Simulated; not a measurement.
# Timings for ZnSi17N24: r²SCAN and HSE06

The system is a supercell of composition ZnSi17N24 with a charge of −2 per cell. A run at the HSE06 level (42 atoms, 1×1×1 shifted k mesh) finished in 36 s, on one NVIDIA H100 GPU and 2 threads of an AMD EPYC 7R13 (Zen 3). Every run below took under a minute.

Cell: 42 atoms, edges of 7.625, 7.625 and 8.731 Å, angles of 90°, 90° and 120°, 10.47 Å³ per atom. Single points with forces, populations and analysis of states, computed with an electronic-structure code. Settings: a 1×1×1 shifted k mesh; no spin polarisation; symmetry off. Hardware for each run: one NVIDIA H100 GPU and 2 threads of an AMD EPYC 7R13 (Zen 3).

| Method | Basis | Gap (eV) | Largest force (eV/Å) | Wall time | Notes |
| --- | --- | --- | --- | --- | --- |
| r²SCAN | PAW, 500 eV | 5.41 | 0.382 | 15 s |  |
| HSE06 | PAW, 420 eV | 6.31 | 0.490 | 36 s | also fields on a grid |

No ratio is drawn from the two times, since the runs differ in settings.

The HSE06 run was launched with `dft run in.yaml --threads 2 --pin off --max-ram 30400MiB --runs-dir r --events-out ev --progress --plain --backend cuda --devices 0, --max-vram 18GiB`.

Times are wall-clock times, each measured once on a host shared with other jobs, which makes it rough. Other jobs may have used the GPU too. The times of the program are those of a development build of December 2026. Gaps lie between the cell's highest filled and lowest empty level on the k mesh. The 1×1×1 mesh is coarse, and a denser one would cost more. Results belong to these settings; their convergence is not shown here.
